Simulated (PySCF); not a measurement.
# Timings for C6H10O: KT2 and B3LYP

C6H10O (SMILES CC1CC=CCO1) has 17 atoms, and is taken here as neutral and with spin multiplicity 1. A run at the B3LYP/def2-SVP level (148 basis functions) took 8.0 s in PySCF, on 1 thread of an Arm Neoverse V1. Every run below took under a minute.

Neighbour distances: C–O 1.41 to 1.42 Å, C–C 1.32 to 1.53 Å, C–H 1.08 to 1.11 Å. Single point, run with PySCF 2.14.0 (with in-house routines). Settings: def2-SVP (148 functions); density fitting; continuum solvent, dichloromethane. B3LYP took 8.0 s on 1 thread of an Arm Neoverse V1. Result: energy −309.63350 hartree, HOMO–LUMO gap 7.28 eV, dipole 1.45 D.

The geometry is the same as above. NMR calculation, computed with PySCF 2.14.0 (with in-house routines). Settings: pcSseg-1 (169 functions); density fitting; continuum solvent, dichloromethane. KT2 took 17 s on 1 thread of an Arm Neoverse V1. Result: mean C shielding 109.4 ppm, mean H shielding 28.29 ppm, HOMO–LUMO gap 5.42 eV.

Times are wall-clock times, each measured once on a shared host, where other jobs can slow it. Results belong to these settings; their convergence is not shown here.
